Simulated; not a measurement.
# Si2NH5O: results and run times by method

Si2NH5O (SMILES O=[SiH]N[SiH3]) has 9 atoms, and is taken here as neutral and with spin multiplicity 1. A run at the r²SCAN-D4/def2-SVP level (89 basis functions) needed 2.6 s, on 2 threads of an Arm Neoverse N1. Every run below took under ten seconds.

Neighbour distances: Si–O 1.50 Å, Si–N 1.71 to 1.74 Å, Si–H 1.45 to 1.47 Å, N–H 1.01 Å. Single points, computed with an electronic-structure code. Each run used 2 threads of an Arm Neoverse N1.

| Method | Basis | Energy (hartree) | Wall time | Notes |
| --- | --- | --- | --- | --- |
| r²SCAN-D4 | def2-SVP (89 functions) | −711.60332 | 2.6 s | no search from other starts |
| HF | STO-3G (33 functions) | −701.66067 | 0.22 s |  |

No cost ratio is given, since the runs differ in settings.

The r²SCAN-D4/def2-SVP run was launched with `dft run input.yaml --threads 2 --pin off --max-ram 4350MiB --events-out events.jsonl --progress --plain --runs-dir runs`.

Times are wall-clock times, each measured once on a shared host, where other jobs can slow it. The times of the program are those of a development build of December 2026. Unless noted, its times include a search for a lower state from other starts. The results hold for the settings shown, and need not be converged.
